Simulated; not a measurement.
# What HF and r²SCAN cost for CH7ClGeSi

CH7ClGeSi has 11 atoms, and is taken here as neutral and with spin multiplicity 1. A run at the r²SCAN-D4/def2-SVP level (117 basis functions) took 2.1 s, on 2 threads of an Intel Xeon Platinum 8259CL (Cascade Lake). Every run below took under ten seconds.

Neighbour distances include: Ge–Cl 2.14 Å, Si–C 1.90 Å, Ge–H 1.69 Å, Si–H 1.46 to 1.48 Å. No bond of normal length joins CH6Si and GeHCl, which come within 2.75 Å. Single points, run with an electronic-structure code. Each run used 2 threads of an Intel Xeon Platinum 8259CL (Cascade Lake).
- r²SCAN-D4 (def2-SVP, 117 functions; no search from other starts): 2.1 s; energy −2868.39664 hartree, HOMO–LUMO gap 2.66 eV
- HF (STO-3G, 48 functions): 0.40 s; energy −2833.41196 hartree

No ratio is drawn from the two times, since the runs differ in settings.

The r²SCAN-D4/def2-SVP run was launched with `dft run input.yaml --threads 2 --pin off --max-ram 4350MiB --events-out events.jsonl --progress --plain --runs-dir runs`.

Times are wall-clock times, each measured once on a shared host, where other jobs can slow it. The program was a development build of December 2026, and later builds may differ in speed. Unless noted, its times include a search for a lower state from other starts. Results belong to these settings; their convergence is not shown here.
